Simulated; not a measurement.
# What PBE and r²SCAN cost for Ba2AuSi3

The system is a crystal of composition Ba2AuSi3. A relaxation of cell and atoms at the r²SCAN level (6 atoms, 12×12×4 k mesh) needed 3.1 min, on 1 thread of an Arm Neoverse V1.

Starting cell: 6 atoms, space group P-6m2, edges of 4.266, 4.266 and 10.149 Å, angles of 90°, 90° and 120°, 26.67 Å³ per atom. Relaxations of cell and atoms, computed with an electronic-structure code. Settings: a 12×12×4 k mesh; no spin polarisation.

| Method | Basis | Relaxed volume (Å³/atom) | Gap (eV) | Wall time | Hardware |
| --- | --- | --- | --- | --- | --- |
| PBE | PAW, 420 eV | 26.68 | none | 2.0 min | 1 thread, Arm Neoverse V2 |
| r²SCAN | PAW, 500 eV | 26.47 | none | 3.1 min | 1 thread, Arm Neoverse V1 |

No cost ratio is given, since the runs differ in hardware and settings.

The r²SCAN run was launched with `dft run input.yaml --threads 1 --pin off --max-ram 2560MiB --backend cpu --events-out ev --progress --plain --runs-dir out`.

Each time is the wall time of a single run on a shared host, where other jobs can slow it. The program was a development build of December 2026, and later builds may differ in speed. Results belong to these settings; their convergence is not shown here.
